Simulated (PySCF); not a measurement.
# How long does PBE0 take for C5H13N?

C5H13N (SMILES CC(C)CCN) has 19 atoms, and is taken here as neutral and with spin multiplicity 1. An NMR calculation at the PBE0/pcSseg-1 level (167 basis functions) finished in 33 s in PySCF, on 1 thread of an Intel Xeon Platinum 8488C (Sapphire Rapids). Every run below took under a minute.

Neighbour distances: C–N 1.46 Å, C–C 1.53 Å, N–H 1.01 to 1.02 Å, C–H 1.09 to 1.10 Å. NMR calculations, run with PySCF 2.14.0 (with in-house routines). Settings: pcSseg-1 (167 functions); density fitting. Each one ran with 1 thread of an Intel Xeon Platinum 8488C (Sapphire Rapids).

| Method | Mean C shielding (ppm) | Mean H shielding (ppm) | HOMO–LUMO gap (eV) | Wall time | Notes |
| --- | --- | --- | --- | --- | --- |
| OPBE | 152.9 | 30.37 | 6.05 | 40 s |  |
| PBE0 | 151.5 | 30.44 | 8.19 | 33 s | also field gradients and fields on a grid |

No cost ratio is given, since the runs differ in settings.

Times are wall-clock times, each measured once on a shared host, where other jobs can slow it. Results belong to these settings; their convergence is not shown here.
